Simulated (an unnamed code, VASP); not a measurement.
# Li2O at 2 levels of theory: results, times and hardware

The system is a crystal of composition Li2O. A relaxation of cell and atoms at the r²SCAN+rVV10 level (6 atoms, 6×6×6 k mesh) took 12 s in the unnamed code, on 2 threads of an Arm Neoverse V2.

Starting cell: 6 atoms, space group Pn-3m, edges of 4.139 Å, angles of 90°, 11.82 Å³ per atom. Relaxation of cell and atoms, run with the unnamed code. Further output: fields on a grid. Settings: plane waves to 500 eV with PAW (an earlier set); a 6×6×6 k mesh; no spin polarisation. r²SCAN+rVV10 took 12 s on 2 threads of an Arm Neoverse V2. Result: relaxed volume 11.73 Å³/atom, gap 3.26 eV.

The cell is the same as at the start above. Single point, run with VASP 6.6.1. Settings: plane waves to 750 eV with PAW (Li_sv, O); a 6×6×6 k mesh; no spin polarisation. PBEsol with 1 MPI rank on an Intel Xeon 6975P-C (Granite Rapids). Result: gap 2.69 eV, pressure 0.1 GPa.

The r²SCAN+rVV10 run was launched with `dft run input.yaml --threads 2 --pin off --max-ram 2211MiB --backend cpu --events-out ev --progress --plain --runs-dir out`.

Times are wall-clock times, each measured once on a shared host, where other jobs can slow it. The times of the unnamed code are those of a development build of December 2026. Gaps are read on the k mesh, which can miss the band edges. Results belong to these settings; their convergence is not shown here.
